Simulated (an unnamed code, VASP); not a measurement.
# Timings for RbTaTe3: r²SCAN

The system is a crystal of composition RbTaTe3. A relaxation of cell and atoms at the r²SCAN+rVV10 level (5 atoms, 4×4×4 k mesh) finished in 11 min in VASP, with 1 MPI rank on an Intel Xeon.

Starting cell: 5 atoms, space group Pm-3m, edges of 5.455 Å, angles of 90°, 32.46 Å³ per atom. Relaxation of cell and atoms, computed with VASP 6.6.1. Settings: plane waves to 550 eV with PAW (Rb_sv, Ta_pv, Te); a 4×4×4 k mesh; no spin polarisation. r²SCAN+rVV10 took 11 min with 1 MPI rank on an Intel Xeon. Result: relaxed volume 33.11 Å³/atom, no gap.

The time of r²SCAN+rVV10 includes a first relaxation with PBE, which took 91 s.

Starting cell: 5 atoms, space group Pm-3m, edges of 5.791 Å, angles of 90°, 38.85 Å³ per atom. Relaxation of cell and atoms, run with the unnamed code. Further output: fields on a grid. Settings: plane waves to 420 eV with PAW; a 4×4×4 k mesh; no spin polarisation. PBEsol result: relaxed volume 32.46 Å³/atom, no gap.

Each step of the r²SCAN+rVV10 run was launched with `mpirun -np 1 vasp_std > vasp.out`.

Times are wall-clock times, each measured once on a shared host, where other jobs can slow it. The results hold for the settings shown, and need not be converged.
